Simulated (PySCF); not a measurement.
# The cost of calculations on Hg2F4

Hg2F4 has 6 atoms, and is taken here as neutral and with spin multiplicity 1. A run at the PBE0 level (120 basis functions) finished in 7.0 s in PySCF, on 2 threads of an Intel Xeon 6975P-C (Granite Rapids), building on an earlier run.

Neighbour distances: Hg–F 1.94 to 1.98 Å. No bond of normal length joins HgF2 and HgF2, which come within 2.58 Å. Single points with forces, run with PySCF 2.14.0. Settings: Hg def2-SVP with ECP60, F def2-SVP (120 functions); density fitting; started from an earlier run. Each run used 2 threads of an Intel Xeon 6975P-C (Granite Rapids).

| Method | Energy (hartree) | HOMO–LUMO gap (eV) | Wall time |
| --- | --- | --- | --- |
| BLYP | −705.93725 | 4.06 | 6.9 s |
| r²SCAN | −705.97900 | 4.72 | 9.7 s |
| CAM-B3LYP | −705.82611 | 9.49 | 9.8 s |
| PBE0 | −705.61066 | 7.01 | 7.0 s |

No ratio to BLYP is drawn for r²SCAN, CAM-B3LYP or PBE0, because of a start from an earlier run.

The PBE0 run was launched with `OMP_NUM_THREADS=2 python run.py`.

Times are wall-clock times, each measured once on a shared host, where other jobs can slow it. Results belong to these settings; their convergence is not shown here.
